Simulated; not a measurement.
# ScF3: results and run times by method

ScF3 has 4 atoms, and is taken here with a charge of +1 and with spin multiplicity 2. A run at the CCSD(T)/def2-TZVPP level (157 basis functions) finished in 3.1 min, on 4 threads of an Arm Neoverse V1, building on an earlier run. Every run below took under five minutes.

Neighbour distances: Sc–F 1.85 Å. Single points, run with an electronic-structure code. Settings: unrestricted; no search from other starts; started from an earlier run. Hardware for each run: 4 threads of an Arm Neoverse V1.

| Method | Basis | Energy (hartree) | Correlation energy (hartree) | Wall time | Notes |
| --- | --- | --- | --- | --- | --- |
| PBE-D4 | def2-TZVP (138 functions) | −1059.66814 | – | 2.3 s |  |
| r²SCAN-D4 | def2-TZVP (138 functions) | −1060.00114 | – | 6.5 s |  |
| PBE0-D4 | def2-TZVP (138 functions) | −1059.65577 | – | 6.5 s |  |
| CCSD(T) | def2-TZVPP (157 functions) | −1059.04715 | −1.03501 | 3.1 min | 8 frozen orbitals |

No ratio to PBE-D4/def2-TZVP is drawn for r²SCAN-D4/def2-TZVP, PBE0-D4/def2-TZVP or CCSD(T)/def2-TZVPP, because of different settings or a start from an earlier run.

The CCSD(T)/def2-TZVPP run was launched with `dft run in.yaml --threads 4 --pin off --events-out ev --progress --plain --max-ram 3916MiB`.

Times are wall-clock times, each measured once on a shared host, where other jobs can slow it. The program was a development build of December 2026, and later builds may differ in speed. The results hold for the settings shown, and need not be converged.
